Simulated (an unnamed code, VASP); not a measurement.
# Timings for RuS: PBE, r²SCAN and more

The system is a crystal of composition RuS. A run at the r²SCAN level (2 atoms, 10×10×10 k mesh) took 1.9 min in VASP, with 1 MPI rank on an Intel Xeon Platinum 8375C (Ice Lake).

Cell: 2 atoms, space group F-43m, edges of 3.678 Å, angles of 60°, 17.59 Å³ per atom. Single points, run with VASP 6.6.1. Settings: plane waves to 520 eV with PAW (Ru_pv, S); a 10×10×10 k mesh; no spin polarisation. Each run used 1 MPI rank on an Intel Xeon Platinum 8375C (Ice Lake).
- PBE: 26 s; no gap, pressure −0.2 GPa
- PBEsol: 39 s; no gap, pressure −5.6 GPa
- r²SCAN: 1.9 min; no gap, pressure −2.7 GPa

At the same numerical settings on the same kind of machine, r²SCAN took about 3.0 times as long as PBEsol. The time of r²SCAN includes a first step with PBE, which took 23 s.

Starting cell: 2 atoms, space group F-43m, edges of 3.773 Å, angles of 60°, 19.00 Å³ per atom. Relaxation of cell and atoms, run with the unnamed code. Further output: populations. Settings: plane waves to 500 eV with PAW; a 6×6×6 k mesh; spin-polarised; r²SCAN. Result: relaxed volume 17.33 Å³/atom, no gap, net moment 0.35 μB.

Each step of the r²SCAN (VASP) run was launched with `mpirun -np 1 vasp_std > vasp.out`.

Each time is the wall time of a single run on a host shared with other jobs, which makes it rough. The unnamed code was a development build of December 2026. Some runs may not have reached the lowest state. The results hold for the settings shown, and need not be converged.
